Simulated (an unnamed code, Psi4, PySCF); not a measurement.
# GeCl3F at 14 levels of theory: results, times and hardware

GeCl3F (SMILES [F][Ge]([Cl])([Cl])[Cl]) has 5 atoms, and is taken here as neutral and with spin multiplicity 1. A run at the CCSD(T)/def2-TZVPP level (205 basis functions) took 99 s in the unnamed code, on 4 threads of an Arm Neoverse V1.

Neighbour distances: Ge–Cl 2.11 Å, Ge–F 1.71 Å. Single points, run with the unnamed code. Each run used 4 threads of an Arm Neoverse V1.

| Method | Basis | Energy (hartree) | Correlation energy (hartree) | HOMO–LUMO gap (eV) | Dipole (D) | Wall time | Notes |
| --- | --- | --- | --- | --- | --- | --- | --- |
| LDA | def2-TZVPP (205 functions) | −3549.47054 | – | 5.10 | – | 1.1 s |  |
| revPBE-D4 | def2-TZVPP (205 functions) | −3557.27095 | – | 5.35 | – | 1.6 s |  |
| B97M-V | def2-TZVPP (205 functions) | −3556.92915 | – | 6.13 | – | 7.5 s |  |
| r²SCAN-D4 | def2-TZVPP (205 functions) | −3557.57424 | – | 5.93 | 0.87 | 4.9 s | also forces |
| BHLYP-D4 | def2-TZVPP (205 functions) | −3557.66286 | – | 10.14 | – | 3.5 s |  |
| HSE06-D4 | def2-TZVPP (205 functions) | −3556.88014 | – | 6.99 | – | 3.7 s |  |
| PBE0-D4 | def2-TZVPP (205 functions) | −3556.90623 | – | 7.76 | – | 3.4 s |  |
| B2PLYP | def2-TZVPP (205 functions) | −3556.90289 | – | – | – | 4.9 s | 25 frozen orbitals |
| MP2 | aug-pcseg-2 (255 functions) | −3554.56227 | −0.97989 | – | – | 6.5 s | 25 frozen orbitals |
| RPA@PBE | def2-TZVPP (205 functions) | −3555.12523 | −1.63546 | – | – | 4.1 s | 25 frozen orbitals |
| CCSD(T) | def2-TZVPP (205 functions) | −3554.70292 | −1.13241 | – | – | 99 s | 25 frozen orbitals |

With matching settings and hardware, B2PLYP/def2-TZVPP took about 4.6 times as long as LDA/def2-TZVPP, RPA@PBE/def2-TZVPP about 3.9 times and CCSD(T)/def2-TZVPP about 94 times. No ratio to LDA/def2-TZVPP is drawn for r²SCAN-D4/def2-TZVPP or MP2/aug-pcseg-2, since the runs differ in settings.

Neighbour distances: Ge–Cl 2.11 Å, Ge–F 1.71 Å. Single points, run with PySCF 2.14.0. Settings: def2-TZVPP (205 functions); density fitting. Hardware for each run: 2 threads of an Intel Xeon 6975P-C (Granite Rapids).

| Method | Energy (hartree) | HOMO–LUMO gap (eV) | Dipole (D) | Notes |
| --- | --- | --- | --- | --- |
| PBE-D4 | −3556.74472 | 5.28 | 0.86 |  |
| r²SCAN-D4 | −3557.57443 | 5.92 | 0.87 |  |
| B3LYP-D4 | −3557.80167 | 7.13 | 0.94 |  |
| PBE-QIDH | −3556.26565 | – | – | 30 frozen orbitals |

Neighbour distances: Ge–Cl 2.11 Å, Ge–F 1.71 Å. Single points, computed with Psi4 1.11. Settings: density fitting. Each run used 2 threads of an Intel Xeon 6975P-C (Granite Rapids).

| Method | Basis | Energy (hartree) | Correlation energy (hartree) | HOMO–LUMO gap (eV) | Dipole (D) | Notes |
| --- | --- | --- | --- | --- | --- | --- |
| PBE-D4 | def2-TZVPP (205 functions) | −3556.74472 | – | 5.28 | 0.86 |  |
| r²SCAN-D4 | def2-TZVPP (205 functions) | −3557.57393 | – | 5.93 | 0.87 |  |
| B3LYP-D4 | def2-TZVPP (205 functions) | −3557.80166 | – | 7.13 | 0.94 |  |
| MP2 | def2-QZVPP (356 functions) | −3555.05173 | −1.39659 | – | – | 25 frozen orbitals; density fitting for correlation |
| CCSD(T) | def2-TZVPP (205 functions) | −3554.70434 | −1.13398 | – | – | 25 frozen orbitals; density fitting for correlation |

No ratio to PBE-D4/def2-TZVPP is drawn for the higher levels, since the runs differ in settings.

The CCSD(T)/def2-TZVPP (unnamed code) run was launched with `dft run in.yaml --threads 4 --pin off --events-out ev --progress --plain --max-ram 10444MiB`.

Times are wall-clock times, each measured once on a shared host, where other jobs can slow it. The unnamed code was a development build of December 2026, and later builds may differ in speed. Unless noted, its times include a search for a lower state from other starts. The results hold for the settings shown, and need not be converged.
